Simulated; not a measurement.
# CH5AlSi at 4 levels of theory: results, times and hardware

CH5AlSi (SMILES [CH3][Al][SiH2+]) has 8 atoms, and is taken here with a charge of +1 and with spin multiplicity 2. A run at the CCSD(T)/def2-SVP level (75 basis functions) needed 6.3 s, on 1 thread of an Intel Xeon Platinum 8259CL (Cascade Lake).

Neighbour distances: Al–Si 2.39 Å, Al–C 1.92 Å, Si–H 1.48 Å, C–H 1.10 Å. Single points, run with an electronic-structure code. Settings: unrestricted. Each run used 1 thread of an Intel Xeon Platinum 8259CL (Cascade Lake).

| Method | Basis | Energy (hartree) | Correlation energy (hartree) | Wall time | Notes |
| --- | --- | --- | --- | --- | --- |
| PBE0 | def2-TZVPD (168 functions) | −572.46309 | – | 9.9 s | also forces |
| MP2 | def2-TZVPP (185 functions) | −571.71181 | −0.33097 | 8.7 s | 11 frozen orbitals |
| CCSD(T) | def2-SVP (75 functions) | −571.47453 | −0.32462 | 6.3 s | 11 frozen orbitals |

No ratio to PBE0/def2-TZVPD is drawn for MP2/def2-TZVPP or CCSD(T)/def2-SVP, since the runs differ in settings.

Another geometry was used too. Neighbour distances: Al–Si 2.40 Å, Al–C 1.97 Å, Si–H 1.49 Å, C–H 1.10 Å. Single point, computed with an electronic-structure code. Settings: def2-SVP (75 functions); unrestricted; no search from other starts. r²SCAN-D4 took 3.3 s on 1 thread of an Intel Xeon Platinum 8259CL (Cascade Lake). Result: energy −572.43729 hartree.

The CCSD(T)/def2-SVP run was launched with `dft run input.yaml --threads 1 --pin off --max-ram 2610MiB --events-out events.jsonl --progress --plain --runs-dir runs`.

Each time is the wall time of a single run on a shared host, where other jobs can slow it. The program was a development build of December 2026, and later builds may differ in speed. Unless noted, its times include a search for a lower state from other starts. Results belong to these settings; their convergence is not shown here.
